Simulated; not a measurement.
# CF2 at 4 levels of theory: results, times and hardware

CF2 has 3 atoms, and is taken here as neutral and with spin multiplicity 1. A geometry optimisation at the MP2/def2-TZVPP level (93 basis functions) finished in 21 s, on 1 thread of an Arm Neoverse N1. Every run below took under five minutes.

Neighbour distances at the start: C–F 1.25 Å. No bond of normal length joins F and CF, which come within 1.87 Å. Geometry optimisations, run with an electronic-structure code.

| Method | Basis | Energy (hartree) | Correlation energy (hartree) | Wall time | Hardware | Notes |
| --- | --- | --- | --- | --- | --- | --- |
| MP2 | def2-TZVPP (93 functions) | −237.20993 | −0.67708 | 21 s | 1 thread, Arm Neoverse N1 | 3 frozen orbitals |
| CCSD(T) | cc-pV(T+d)Z | −237.23803 | −0.71748 | 2.5 min | 4 threads, Intel Xeon at 2.5 GHz (Skylake/Cascade Lake) | 3 frozen orbitals |

No cost ratio is given, since the runs differ in hardware and settings.

Neighbour distances at the start: C–F 1.31 Å. No bond of normal length joins F and CF, which come within 1.83 Å. Geometry optimisations, computed with an electronic-structure code. Hardware for each run: 1 thread of an Arm Neoverse N1.

| Method | Basis | Energy (hartree) | Dipole (D) | Wall time |
| --- | --- | --- | --- | --- |
| PBE-D4 | def2-SVP (42 functions) | −237.11527 | 3.21 | 5.1 s |
| PBE0-D4 | def2-TZVPP (93 functions) | −237.38496 | 5.01 | 13 s |

No cost ratio is given, since the runs differ in settings.

The MP2/def2-TZVPP run was launched with `dft run input.yaml --threads 1 --pin off --max-ram 2560MiB --backend cpu --events-out ev --progress --plain --runs-dir out`.

Times are wall-clock times, each measured once on a host shared with other jobs, which makes it rough. The program was a development build of December 2026, and later builds may differ in speed. Unless noted, its times include a search for a lower state from other starts. Results belong to these settings; their convergence is not shown here.
